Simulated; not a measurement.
# CH3AlNNa: results and run times by method

CH3AlNNa has 7 atoms, and is taken here as neutral and with spin multiplicity 1. A run at the CCSD(T)/def2-TZVPP level (178 basis functions) finished in 36 s, on 2 threads of an Arm Neoverse V2.

Neighbour distances include: Na–Al 2.73 Å, Al–C 1.95 Å, Na–C 2.68 Å, C–N 1.22 Å. Single points, computed with an electronic-structure code. Settings: def2-TZVPP (178 functions). Hardware for each run: 2 threads of an Arm Neoverse V2.

| Method | Energy (hartree) | Correlation energy (hartree) | HOMO–LUMO gap (eV) | Wall time | Notes |
| --- | --- | --- | --- | --- | --- |
| PBE-D4 | −499.01567 | – | – | 1.8 s |  |
| r²SCAN-D4 | −499.26621 | – | – | 3.9 s |  |
| B3LYP-D4 | −499.42421 | – | – | 2.5 s |  |
| PBE0-D4 | −499.04558 | – | 3.10 | 2.4 s |  |
| ωB97M-V | −499.29745 | – | – | 8.5 s |  |
| CCSD(T) | −498.49092 | −0.68939 | – | 36 s | 8 frozen orbitals |

With matching settings and hardware, r²SCAN-D4 took about 2.2 times as long as PBE-D4, ωB97M-V about 4.9 times and CCSD(T) about 21 times.

The CCSD(T) run was launched with `dft run in.yaml --threads 2 --pin off --events-out ev --progress --plain --max-ram 4352MiB`.

Each time is the wall time of a single run on a shared host, where other jobs can slow it. The times of the program are those of a development build of December 2026. Unless noted, its times include a search for a lower state from other starts. Results belong to these settings; their convergence is not shown here.
